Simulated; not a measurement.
# The cost of calculations on B63N64H

The system is a supercell of composition B63N64H. A run at the HSE06 level (128 atoms, 1×1×1 shifted k mesh) took 16 s, on one NVIDIA H100 GPU and 4 threads of an AMD EPYC 7R13 (Zen 3), building on an earlier run.

Cell: 128 atoms, edges of 9.953, 9.953 and 12.991 Å, angles of 90°, 90° and 120°, 8.71 Å³ per atom. Single points with forces, computed with an electronic-structure code. Settings: a 1×1×1 shifted k mesh; no spin polarisation. Hardware for each run: one NVIDIA H100 GPU and 4 threads of an AMD EPYC 7R13 (Zen 3).
- PBE (plane waves to 420 eV with PAW (an earlier set); started from an earlier run): 1.7 s; gap 0.10 eV, largest force 0.026 eV/Å
- r²SCAN (plane waves to 500 eV with PAW (an earlier set)): 2.3 s; gap 0.17 eV, largest force 0.435 eV/Å
- HSE06 (plane waves to 420 eV with PAW (an earlier set); started from an earlier run; also populations and analysis of states): 16 s; gap 0.87 eV, largest force 0.527 eV/Å

No ratio to PBE is drawn for r²SCAN or HSE06, since the runs differ in settings. The gap is 0.77 eV wider with HSE06 than with PBE.

Each time is the wall time of a single run on a host shared with other jobs, which makes it rough. Other jobs may have used the GPU too. The program was a development build of December 2026, and later builds may differ in speed. Gaps lie between the cell's highest filled and lowest empty level on the k mesh. The 1×1×1 mesh is coarse, and a denser one would cost more. Results belong to these settings; their convergence is not shown here.
